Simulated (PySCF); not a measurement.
# Timings for C6H8F2O: PBE0 and B3LYP

C6H8F2O (SMILES O=C1CCCCC1(F)F) has 17 atoms, and is taken here as neutral and with spin multiplicity 1. A run at the B3LYP/def2-SVPD level (253 basis functions) took 18 s in PySCF, on 1 thread of an Arm Neoverse V2.

Neighbour distances: C–F 1.36 to 1.37 Å, C–O 1.20 Å, C–C 1.50 to 1.54 Å, C–H 1.09 Å. NMR calculation with field gradients and fields on a grid, computed with PySCF 2.14.0 (with in-house routines). Settings: pcSseg-1 (193 functions); density fitting. PBE0 took 36 s on 1 thread of an Arm Neoverse V1. Result: mean C shielding 107.4 ppm, mean H shielding 29.57 ppm, HOMO–LUMO gap 6.50 eV.

Another geometry was used too. Neighbour distances: C–F 1.34 to 1.37 Å, C–O 1.20 Å, C–C 1.51 to 1.54 Å, C–H 1.10 Å. Single point, computed with PySCF 2.14.0 (with in-house routines). Settings: def2-SVPD (253 functions); density fitting; continuum solvent, chloroform. B3LYP took 18 s on 1 thread of an Arm Neoverse V2. Result: energy −508.02756 hartree, HOMO–LUMO gap 5.95 eV, dipole 5.14 D.

Times are wall-clock times, each measured once on a shared host, where other jobs can slow it. The results hold for the settings shown, and need not be converged.
